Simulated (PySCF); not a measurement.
# How long does PBE0 take for C2H2N3?

C2H2N3 (SMILES [c-]1ncn[nH]1) has 7 atoms, and is taken here with a charge of −1 and with spin multiplicity 1. A run at the PBE0-D3(BJ)/ma-def2-TZVP level (187 basis functions) needed 5.0 s in PySCF, on 1 thread of an Arm Neoverse V1.

Neighbour distances: N–N 1.36 Å, C–N 1.32 to 1.37 Å, N–H 1.01 Å, C–H 1.09 Å. Single points, run with PySCF 2.14.0 (with in-house routines). Settings: ma-def2-TZVP (187 functions); density fitting. Each one ran with 1 thread of an Arm Neoverse V1.

| Method | Energy (hartree) | HOMO–LUMO gap (eV) | Wall time |
| --- | --- | --- | --- |
| TPSS-D3(BJ) | −241.77876 | 2.66 | 19 s |
| PBE0-D3(BJ) | −241.45998 | 4.15 | 5.0 s |

No cost ratio is given, since the runs differ in settings. The highest filled level lies above zero in at least one run, where the extra charge is then held only by the finite basis.

Times are wall-clock times, each measured once on a shared host, where other jobs can slow it. The results hold for the settings shown, and need not be converged.
